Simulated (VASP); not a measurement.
# AcSe: results and run times by method

The system is a crystal of composition AcSe. A run at the HSE06 level (2 atoms, 6×6×6 k mesh) finished in 29 min in VASP, with 1 MPI rank on an Intel Xeon.

Cell: 2 atoms, space group Pm-3m, edges of 3.846 Å, angles of 90°, 28.45 Å³ per atom. Single points, computed with VASP 6.6.1. Settings: no spin polarisation.

| Method | Basis | k mesh | Gap (eV) | Pressure (GPa) | Wall time | Hardware |
| --- | --- | --- | --- | --- | --- | --- |
| PBE | PAW (Ac, Se), 500 eV | 9×9×9 | none | 0.1 | 36 s | 1 MPI rank, Intel Xeon Platinum 8259CL (Cascade Lake) |
| r²SCAN | PAW (Ac, Se), 800 eV | 10×10×10 | none | 0.1 | 4.1 min | 1 MPI rank, AMD EPYC (Zen 5) |
| HSE06 | PAW (Ac, Se), 400 eV | 6×6×6 | none | −1.0 | 29 min | 1 MPI rank, Intel Xeon |

No ratio to PBE is drawn for r²SCAN or HSE06, since the runs differ in hardware and settings. The times of r²SCAN and HSE06 include a first step with PBE, which took 54 s and 9.3 s.

Each step of the HSE06 run was launched with `mpirun -np 1 vasp_std > vasp.out`.

Times are wall-clock times, each measured once on a host shared with other jobs, which makes it rough. The results hold for the settings shown, and need not be converged.
